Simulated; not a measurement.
How long does CCSD(T) take for BSiNH6Se?

BSiNH6Se (SMILES [SiH3]NB[SeH]) has 10 atoms, and is taken here as neutral and with spin multiplicity 1. A run at the CCSD(T)/def2-TZVPP level (236 basis functions) took 2.8 min, on 4 threads of an Arm Neoverse V1. Every run below took under five minutes.

Neighbour distances include: B–Se 1.95 Å, Si–N 1.74 Å, B–N 1.40 Å, Se–H 1.47 Å. Single points, computed with an electronic-structure code. Hardware for each run: 4 threads of an Arm Neoverse V1.

Method     Basis                       Energy (hartree)  Correlation energy (hartree)  HOMO–LUMO gap (eV)  Dipole (D)  Wall time  Notes
PBE-D4     def2-TZVPP (236 functions)  −2773.75227       –                             4.94                1.92        3.1 s      also forces
r²SCAN-D4  def2-TZVPP (236 functions)  −2774.29101       –                             5.51                1.98        6.5 s      also forces
B3LYP-D4   def2-TZVPP (236 functions)  −2774.45901       –                             6.56                1.91        6.0 s      also forces
PBE0-D4    def2-TZVPP (236 functions)  −2773.87276       –                             6.98                –           3.8 s
ωB97X-V    def2-TZVPP (236 functions)  −2774.08823       –                             11.36               –           9.5 s
B2PLYP     def2-TZVPP (236 functions)  −2773.80605       –                             –                   –           6.5 s      16 frozen orbitals
MP2        def2-QZVPP (453 functions)  −2772.64382       −1.04802                      –                   –           31 s       16 frozen orbitals
CCSD(T)    def2-TZVPP (236 functions)  −2772.32011       −0.78482                      –                   –           2.8 min    16 frozen orbitals

At the same numerical settings on the same kind of machine, r²SCAN-D4/def2-TZVPP took about 2.1 times as long as PBE-D4/def2-TZVPP, and B3LYP-D4/def2-TZVPP about 2.0 times. No ratio to PBE-D4/def2-TZVPP is drawn for the other higher levels, since the runs differ in settings.

The CCSD(T)/def2-TZVPP run was launched with:
    dft run in.yaml --threads 4 --pin off --events-out ev --progress --plain --max-ram 10444MiB

Each time is the wall time of a single run on a shared host, where other jobs can slow it. The times of the program are those of a development build of December 2026. Unless noted, its times include a search for a lower state from other starts. Results belong to these settings; their convergence is not shown here.
